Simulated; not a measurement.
# Timings for C3H4CaF2: r²SCAN and PBE0

C3H4CaF2 has 10 atoms, and is taken here as neutral and with spin multiplicity 3, which need not be its ground state. A run at the PBE0/def2-SVPD level (165 basis functions) finished in 74 s, on 2 threads of an Arm Neoverse V1. Every run below took under five minutes.

Neighbour distances: Ca–F 1.98 to 2.02 Å, Ca–C 2.79 to 2.88 Å, C–C 1.22 to 1.45 Å, C–H 1.08 to 1.11 Å. Single point, computed with an electronic-structure code. Settings: def2-SVPD (165 functions); unrestricted. PBE0 took 74 s on 2 threads of an Arm Neoverse V1. Result: energy −993.08942 hartree.

Another geometry was used too. Neighbour distances: Ca–F 1.88 Å, Ca–C 2.59 to 2.67 Å, C–C 1.21 to 1.44 Å, C–H 1.06 to 1.09 Å. Single point, computed with an electronic-structure code. Settings: def2-SVP (114 functions); unrestricted; no search from other starts. r²SCAN-D4 took 13 s on 2 threads of an Arm Neoverse V1. Result: energy −993.37521 hartree.

The PBE0/def2-SVPD run was launched with `dft run input.yaml --threads 2 --pin off --max-ram 4350MiB --events-out events.jsonl --progress --plain --runs-dir runs`.

Each time is the wall time of a single run on a host shared with other jobs, which makes it rough. The program was a development build of December 2026, and later builds may differ in speed. Unless noted, its times include a search for a lower state from other starts. The results hold for the settings shown, and need not be converged.
